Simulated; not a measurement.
# The cost of calculations on Ga12N12H32

Ga12N12H32 has 56 atoms, and is taken here as neutral and with spin multiplicity 1. A run at the MP2/def2-TZVP level (1140 basis functions) took 16 s, on one NVIDIA H100 GPU and 11 threads of an AMD EPYC 7R13 (Zen 3), building on an earlier run. Every run below took under a minute.

Neighbour distances: Ga–N 1.92 to 2.05 Å, Ga–H 1.57 to 1.61 Å, N–H 1.03 to 1.04 Å. Single points, computed with an electronic-structure code. Settings: no search from other starts. Each run used one NVIDIA H100 GPU and 11 threads of an AMD EPYC 7R13 (Zen 3).

| Method | Basis | Energy (hartree) | Correlation energy (hartree) | HOMO–LUMO gap (eV) | Dipole (D) | Wall time | Notes |
| --- | --- | --- | --- | --- | --- | --- | --- |
| PBE-D4 | def2-TZVP (1140 functions) | −23771.35078 | – | 4.66 | – | 9.0 s | density fitting; started from an earlier run |
| r²SCAN-D4 | def2-TZVP (1140 functions) | −23775.17496 | – | 5.30 | 0.23 | 10 s | density fitting; started from an earlier run; also forces |
| HF | 6-31G (496 functions) | −23747.74649 | – | 12.30 | – | 2.4 s | density fitting |
| B3LYP-D4 | 6-31G (496 functions) | −23772.01679 | – | 6.22 | – | 3.5 s | density fitting |
| PBE0-D4 | def2-TZVP (1140 functions) | −23771.88562 | – | 6.69 | 0.25 | 14 s | density fitting; started from an earlier run; also forces |
| MP2 | def2-TZVP (1140 functions) | −23757.41991 | −5.43380 | – | – | 16 s | 120 frozen orbitals; started from an earlier run |

No ratio to PBE-D4/def2-TZVP is drawn for the higher levels, since the runs differ in settings.

The MP2/def2-TZVP run was launched with `dft run in.yaml --threads 11 --pin off --events-out ev --progress --plain --max-ram 110592MiB --backend cuda --devices 0, --max-vram 75GiB`.

Each time is the wall time of a single run on a shared host, where other jobs can slow it. The times of the program are those of a development build of December 2026. The results hold for the settings shown, and need not be converged.
